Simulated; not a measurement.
# SiHBrF at 6 levels of theory: results, times and hardware

SiHBrF has 4 atoms, and is taken here with a charge of −1 and with spin multiplicity 1. A run at the CCSD(T)/def2-TZVPPD level (162 basis functions) needed 38 s, on 2 threads of an Arm Neoverse V2. Every run below took under a minute.

Neighbour distances: Si–Br 2.45 Å, Si–F 1.67 Å, Si–H 1.55 Å. Single points, run with an electronic-structure code. Settings: def2-TZVPPD (162 functions). Hardware for each run: 2 threads of an Arm Neoverse V2.

| Method | Energy (hartree) | Correlation energy (hartree) | HOMO–LUMO gap (eV) | Wall time | Notes |
| --- | --- | --- | --- | --- | --- |
| PBE-D4 | −2963.65744 | – | – | 1.6 s |  |
| r²SCAN-D4 | −2964.20026 | – | – | 3.5 s |  |
| B3LYP-D4 | −2964.34307 | – | – | 2.8 s |  |
| PBE0-D4 | −2963.77007 | – | 4.45 | 2.4 s |  |
| ωB97M-V | −2964.09888 | – | – | 8.5 s |  |
| CCSD(T) | −2962.23974 | −0.69784 | – | 38 s | 15 frozen orbitals |

At the same numerical settings on the same kind of machine, r²SCAN-D4 took about 2.3 times as long as PBE-D4, ωB97M-V about 5.5 times and CCSD(T) about 25 times.

The CCSD(T) run was launched with `dft run in.yaml --threads 2 --pin off --events-out ev --progress --plain --max-ram 4352MiB`.

Times are wall-clock times, each measured once on a shared host, where other jobs can slow it. The program was a development build of December 2026, and later builds may differ in speed. Unless noted, its times include a search for a lower state from other starts. Results belong to these settings; their convergence is not shown here.
